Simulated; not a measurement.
Se3: results and run times by method

Se3 has 3 atoms, and is taken here with a charge of +1 and with spin multiplicity 2. A run at the CCSD(T)/def2-SVP level (96 basis functions) needed 9.5 s, on 4 threads of an Arm Neoverse V1, building on an earlier run. Every run below took under a minute.

Neighbour distances: Se–Se 2.29 to 2.44 Å. Single points, computed with an electronic-structure code. Settings: unrestricted; no search from other starts; started from an earlier run. Each run used 4 threads of an Arm Neoverse V1.

Method     Basis                      Energy (hartree)  Correlation energy (hartree)  Wall time  Notes
BLYP-D4    def2-TZVP (144 functions)  −7204.51454       –                             2.6 s
PBE-D4     def2-TZVP (144 functions)  −7203.31616       –                             2.5 s
r²SCAN-D4  def2-TZVP (144 functions)  −7204.34189       –                             7.0 s
HF         def2-TZVP (144 functions)  −7199.25140       –                             7.0 s
B3LYP-D4   def2-TZVP (144 functions)  −7204.48152       –                             6.5 s
BHLYP-D4   def2-TZVP (144 functions)  −7204.33196       –                             9.0 s
ωB97M-V    def2-TZVP (144 functions)  −7203.96701       –                             21 s
MP2        def2-TZVP (144 functions)  −7200.02273       −0.77134                      4.7 s      27 frozen orbitals
RPA@PBE    def2-TZVP (144 functions)  −7200.34330       −1.15595                      3.5 s      27 frozen orbitals
CCSD(T)    def2-SVP (96 functions)    −7199.05028       −0.70628                      9.5 s      27 frozen orbitals

No ratio to PBE-D4/def2-TZVP is drawn for the higher levels, because of different settings or a start from an earlier run.

The CCSD(T)/def2-SVP run was launched with:
    dft run in.yaml --threads 4 --pin off --events-out ev --progress --plain --max-ram 3916MiB

Times are wall-clock times, each measured once on a host shared with other jobs, which makes it rough. The program was a development build of December 2026, and later builds may differ in speed. The results hold for the settings shown, and need not be converged.
